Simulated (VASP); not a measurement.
What LDA and r²SCAN cost for CuOF

The system is a crystal of composition CuOF. A run at the r²SCAN level (3 atoms, 15×15×9 k mesh) needed 19 min in VASP, with 1 MPI rank on an Intel Xeon.

Cell: 3 atoms, space group P4/mmm, edges of 2.617, 2.617 and 4.671 Å, angles of 90°, 10.66 Å³ per atom. Single point with forces, stress and populations, run with VASP 6.6.1. Settings: plane waves to 600 eV with PAW (Cu, F, O); a 15×15×9 k mesh; spin-polarised. LDA took 6.2 min with 1 MPI rank on an AMD EPYC (Zen 5). Result: no gap, pressure 0.1 GPa.

Another cell: 3 atoms, space group P4/mmm, edges of 2.656, 2.656 and 4.741 Å, angles of 90°, 11.15 Å³ per atom. Single point with forces, stress, populations and fields on a grid, run with VASP 6.6.1. Settings: plane waves to 660 eV with PAW (Cu, F, O); a 15×15×9 k mesh; spin-polarised. r²SCAN took 19 min with 1 MPI rank on an Intel Xeon. Result: no gap, pressure −1.3 GPa.

The time of r²SCAN includes a first step with PBE, which took 5.3 min.

Each step of the r²SCAN run was launched with:
    mpirun -np 1 vasp_std > vasp.out

Times are wall-clock times, each measured once on a host shared with other jobs, which makes it rough. The results hold for the settings shown, and need not be converged.
